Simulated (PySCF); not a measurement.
# How long does PBE0 take for BSiH4SBr?

BSiH4SBr (SMILES [SiH3]SBBr) has 8 atoms, and is taken here as neutral and with spin multiplicity 1. An NMR calculation at the PBE0/pcSseg-1 level (126 basis functions) needed 15 s in PySCF, on 1 thread of an Arm Neoverse N1.

Neighbour distances include: B–Br 1.91 Å, Si–S 2.18 Å, B–S 1.78 Å, Si–H 1.49 Å. NMR calculations, run with PySCF 2.14.0 (with in-house routines). Settings: density fitting. Each one ran with 1 thread of an Arm Neoverse N1.

| Method | Basis | Mean H shielding (ppm) | HOMO–LUMO gap (eV) | Wall time | Notes |
| --- | --- | --- | --- | --- | --- |
| PBE0 | pcSseg-1 (126 functions) | 25.90 | 6.63 | 15 s | continuum solvent, dichloromethane |
| mPW1PW91 | pcSseg-2 (241 functions) | 25.97 | 6.58 | 44 s |  |

No ratio is drawn from the two times, since the runs differ in settings.

Each time is the wall time of a single run on a host shared with other jobs, which makes it rough. Results belong to these settings; their convergence is not shown here.
